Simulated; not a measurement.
# C3H4AlGa at 2 levels of theory: results, times and hardware

C3H4AlGa has 9 atoms, and is taken here as neutral and with spin multiplicity 1. A run at the CCSD(T)/def2-SVP level (112 basis functions) finished in 21 s, on 2 threads of an Intel Xeon at 2.5 GHz (Skylake/Cascade Lake). Every run below took under a minute.

Neighbour distances: Ga–C 2.12 Å, Al–C 2.01 Å, C–C 1.37 to 1.47 Å, C–H 1.09 to 1.10 Å. Single points, run with an electronic-structure code. Each run used 2 threads of an Intel Xeon at 2.5 GHz (Skylake/Cascade Lake).

| Method | Basis | Energy (hartree) | Correlation energy (hartree) | Wall time | Notes |
| --- | --- | --- | --- | --- | --- |
| MP2 | def2-TZVPP (239 functions) | −2281.84722 | −0.76008 | 24 s | 17 frozen orbitals |
| CCSD(T) | def2-SVP (112 functions) | −2281.34097 | −0.71380 | 21 s | 17 frozen orbitals |

No cost ratio is given, since the runs differ in settings.

The CCSD(T)/def2-SVP run was launched with `dft run input.yaml --threads 2 --pin off --max-ram 4350MiB --events-out events.jsonl --progress --plain --runs-dir runs`.

Each time is the wall time of a single run on a shared host, where other jobs can slow it. The times of the program are those of a development build of December 2026. Unless noted, its times include a search for a lower state from other starts. The results hold for the settings shown, and need not be converged.
